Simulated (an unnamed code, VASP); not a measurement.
How long does HSE06 take for Al4N4?

The system is an interface cell of composition Al4N4. A run at the HSE06 level (8 atoms, 3×4×2 k mesh) took 47 s in the unnamed code, on one NVIDIA H100 GPU and 2 threads of an AMD EPYC 7R13 (Zen 3).

Cell: 8 atoms, edges of 5.030, 3.114 and 5.380 Å, angles of 90°. Single points with forces, populations and analysis of states, run with the unnamed code. Settings: a 3×4×2 k mesh; no spin polarisation. Each one ran with one NVIDIA H100 GPU and 2 threads of an AMD EPYC 7R13 (Zen 3).

Method  Basis        Gap (eV)  Largest force (eV/Å)  Wall time  Notes
r²SCAN  PAW, 500 eV  4.81      0.005                 20 s
HSE06   PAW, 420 eV  5.53      0.012                 47 s       also fields on a grid

No cost ratio is given, since the runs differ in settings.

The cell is the same as above. Single points with forces and stress, computed with VASP 6.6.1. Settings: no spin polarisation. Each run used 1 MPI rank on an Intel Xeon (Emerald Rapids).

Method  Basis                k mesh  Gap (eV)  Largest force (eV/Å)  Notes
PBEsol  PAW (Al, N), 520 eV  4×6×4   4.11      0.001
r²SCAN  PAW (Al, N), 580 eV  3×4×2   4.85      0.005                 also fields on a grid
HSE06   PAW (Al, N), 520 eV  3×4×2   5.52      0.009                 also fields on a grid

The HSE06 (unnamed code) run was launched with:
    dft run in.yaml --threads 2 --pin off --max-ram 30400MiB --runs-dir r --events-out ev --progress --plain --backend cuda --devices 0, --max-vram 18GiB

Times are wall-clock times, each measured once on a host shared with other jobs, which makes it rough. Other jobs may have used the GPU too. The unnamed code was a development build of December 2026, and later builds may differ in speed. Gaps lie between the cell's highest filled and lowest empty level on the k mesh. Results belong to these settings; their convergence is not shown here.
